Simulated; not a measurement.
ZnGa2Se4: results and run times by method

The system is a crystal of composition ZnGa2Se4. A run at the HSE06 level (7 atoms, 4×4×4 k mesh) needed 3.9 min, on 4 threads of an Arm Neoverse V1. Every run below took under ten minutes.

Cell: 7 atoms, space group I-4, edges of 6.738 Å, angles of 131.2°, 131.2° and 71.5°, 24.21 Å³ per atom. Single points with forces, stress and bands on a path, computed with an electronic-structure code. Settings: no spin polarisation. Each one ran with 4 threads of an Arm Neoverse V1.

Method  Basis        k mesh  Gap (eV)  Pressure (GPa)  Largest force (eV/Å)  Wall time  Notes
PBE     PAW, 420 eV  6×6×6   1.54      2.3             0.250                 22 s       also fields on a grid
r²SCAN  PAW, 500 eV  6×6×6   2.04      0.0             0.001                 27 s       also fields on a grid
HSE06   PAW, 420 eV  4×4×4   2.52      0.5             0.071                 3.9 min
PBE0    PAW, 420 eV  4×4×4   3.15      0.4             0.071                 4.0 min

No ratio to PBE is drawn for r²SCAN, HSE06 or PBE0, since the runs differ in settings.

Starting cell: 7 atoms, space group I-4, edges of 6.682 Å, angles of 131.3°, 71.3° and 131.3°, 23.52 Å³ per atom. Relaxation of cell and atoms, computed with an electronic-structure code. Further output: fields on a grid. Settings: plane waves to 500 eV with PAW; a 6×6×6 k mesh; no spin polarisation. r²SCAN+rVV10 took 5.9 min on 4 threads of an Arm Neoverse V1. Result: relaxed volume 23.71 Å³/atom, gap 2.06 eV.

The HSE06 run was launched with:
    dft run input.yaml --threads 4 --pin off --max-ram 5529MiB --backend cpu --events-out ev --progress --plain --runs-dir out

Times are wall-clock times, each measured once on a host shared with other jobs, which makes it rough. The program was a development build of December 2026, and later builds may differ in speed. Gaps are read on the k mesh, which can miss the band edges. The results hold for the settings shown, and need not be converged.
